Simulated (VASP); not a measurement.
What PBE and r²SCAN cost for Ru

The system is a crystal of composition Ru. A run at the r²SCAN level (4 atoms, 6×6×4 k mesh) took 4.6 min in VASP, with 1 MPI rank on an Intel Xeon Platinum 8259CL (Cascade Lake). Every run below took under ten minutes.

Starting cell: 1 atom, space group I4/mmm, edges of 2.661 Å, angles of 105.3°, 105.3° and 118.2°, 14.26 Å³ per atom. Relaxation of cell and atoms, computed with VASP 6.6.1. Settings: plane waves to 600 eV with PAW (Ru_pv); a 26×26×26 k mesh; no spin polarisation. PBE took 9.7 min with 1 MPI rank on an Intel Xeon Platinum 8375C (Ice Lake). Result: relaxed volume 14.25 Å³/atom, no gap.

Another cell: 4 atoms, edges of 4.497, 4.497 and 3.857 Å, angles of 90°, 90° and 129°, 15.14 Å³ per atom. Single point with forces, stress and fields on a grid, run with VASP 6.6.1. Settings: plane waves to 520 eV with PAW (Ru_pv); a 6×6×4 k mesh; no spin polarisation. r²SCAN took 4.6 min with 1 MPI rank on an Intel Xeon Platinum 8259CL (Cascade Lake). Result: no gap, pressure 1.3 GPa, largest force 0.065 eV/Å.

The time of r²SCAN includes a first step with PBE, which took 44 s.

Each step of the r²SCAN run was launched with:
    mpirun -np 1 vasp_std > vasp.out

Each time is the wall time of a single run on a shared host, where other jobs can slow it. The results hold for the settings shown, and need not be converged.
